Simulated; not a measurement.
# The cost of calculations on AlH3O3

The system is a periodic cell of composition AlH3O3. A run at the r²SCAN level (14 atoms, 6×6×5 k mesh) took 63 s, on 1 thread of an Arm Neoverse V1. Every run below took under five minutes.

Cell: 14 atoms, space group P-1, edges of 5.040, 5.094 and 5.360 Å, angles of 106°, 98.9° and 119°, 7.76 Å³ per atom. Single points with forces and stress, computed with an electronic-structure code. Settings: no spin polarisation.
- PBE-D3(BJ) (plane waves to 420 eV with PAW; 4×4×4 mesh): 3.0 s on 2 threads of an Intel Xeon Platinum 8375C (Ice Lake); gap 4.94 eV, pressure −2.2 GPa, largest force 0.136 eV/Å
- r²SCAN (plane waves to 500 eV with PAW; 6×6×5 mesh; also populations and field gradients): 63 s on 1 thread of an Arm Neoverse V1; gap 5.60 eV, pressure −5.2 GPa, largest force 0.547 eV/Å

No cost ratio is given, since the runs differ in hardware and settings.

The r²SCAN run was launched with `dft run input.yaml --threads 1 --pin off --max-ram 2560MiB --backend cpu --events-out ev --progress --plain --runs-dir out`.

Each time is the wall time of a single run on a shared host, where other jobs can slow it. The program was a development build of December 2026, and later builds may differ in speed. Gaps are read on the k mesh, which can miss the band edges. Results belong to these settings; their convergence is not shown here.
